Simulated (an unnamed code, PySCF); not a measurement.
# The cost of calculations on GeBr3F

GeBr3F (SMILES [F][Ge]([Br])([Br])[Br]) has 5 atoms, and is taken here as neutral and with spin multiplicity 1. A run at the CCSD(T)/def2-TZVPP level (223 basis functions) took 5.9 min in the unnamed code, on 4 threads of an Arm Neoverse V2. Every run below took under ten minutes.

Neighbour distances: Ge–Br 2.27 Å, Ge–F 1.72 Å. Single points, computed with the unnamed code. Hardware for each run: 4 threads of an Arm Neoverse V2.

| Method | Basis | Energy (hartree) | Correlation energy (hartree) | HOMO–LUMO gap (eV) | Dipole (D) | Wall time | Notes |
| --- | --- | --- | --- | --- | --- | --- | --- |
| LDA | def2-TZVPP (223 functions) | −9885.08649 | – | 4.00 | – | 1.4 s |  |
| revPBE-D4 | def2-TZVPP (223 functions) | −9898.68921 | – | 4.21 | – | 2.2 s |  |
| B97M-V | def2-TZVPP (223 functions) | −9897.72401 | – | 4.93 | – | 10 s |  |
| r²SCAN-D4 | def2-TZVPP (223 functions) | −9899.44871 | – | 4.69 | 1.09 | 6.0 s | also forces |
| HSE06-D4 | def2-TZVPP (223 functions) | −9898.30675 | – | 5.59 | – | 6.0 s |  |
| PBE0-D4 | def2-TZVPP (223 functions) | −9898.29625 | – | 6.36 | – | 6.0 s |  |
| ωB97X-V | def2-TZVPP (223 functions) | −9898.60442 | – | 10.83 | – | 13 s |  |
| PBE-QIDH | def2-TZVPP (223 functions) | −9897.02738 | – | – | – | 9.0 s | 37 frozen orbitals |
| MP2 | def2-QZVPP (413 functions) | −9895.02826 | −2.55091 | – | – | 29 s | 37 frozen orbitals |
| RPA@PBE | def2-TZVPP (223 functions) | −9894.11179 | −1.91999 | – | – | 6.0 s | 37 frozen orbitals |
| CCSD(T) | def2-TZVPP (223 functions) | −9893.64297 | −1.36003 | – | – | 5.9 min | 37 frozen orbitals |

At the same numerical settings on the same kind of machine, PBE-QIDH/def2-TZVPP took about 6.2 times as long as LDA/def2-TZVPP, RPA@PBE/def2-TZVPP about 4.1 times and CCSD(T)/def2-TZVPP about 240 times. No ratio to LDA/def2-TZVPP is drawn for r²SCAN-D4/def2-TZVPP or MP2/def2-QZVPP, since the runs differ in settings.

Neighbour distances: Ge–Br 2.27 Å, Ge–F 1.72 Å. Single points, run with PySCF 2.14.0. Settings: density fitting. Each one ran with 2 threads of an Arm Neoverse V1.

| Method | Basis | Energy (hartree) | Correlation energy (hartree) | HOMO–LUMO gap (eV) | Dipole (D) | Notes |
| --- | --- | --- | --- | --- | --- | --- |
| PBE-D4 | def2-TZVPP (223 functions) | −9897.97824 | – | 4.16 | 1.07 |  |
| r²SCAN-D4 | def2-TZVPP (223 functions) | −9899.44835 | – | 4.69 | 1.09 |  |
| PBE0-D4 | def2-TZVPP (223 functions) | −9898.29639 | – | 6.36 | 1.15 |  |
| PBE-QIDH | def2-TZVPP (223 functions) | −9896.90393 | – | – | – | 52 frozen orbitals |
| MP2 | def2-TZVPP (223 functions) | −9893.25071 | −0.96799 | – | – | 52 frozen orbitals |
| CCSD(T) | def2-SVP (142 functions) | −9891.73596 | −0.80136 | – | – | 52 frozen orbitals |

The CCSD(T)/def2-TZVPP run was launched with `dft run in.yaml --threads 4 --pin off --events-out ev --progress --plain --max-ram 11315MiB`.

Each time is the wall time of a single run on a shared host, where other jobs can slow it. The times of the unnamed code are those of a development build of December 2026. Unless noted, its times include a search for a lower state from other starts. The results hold for the settings shown, and need not be converged.
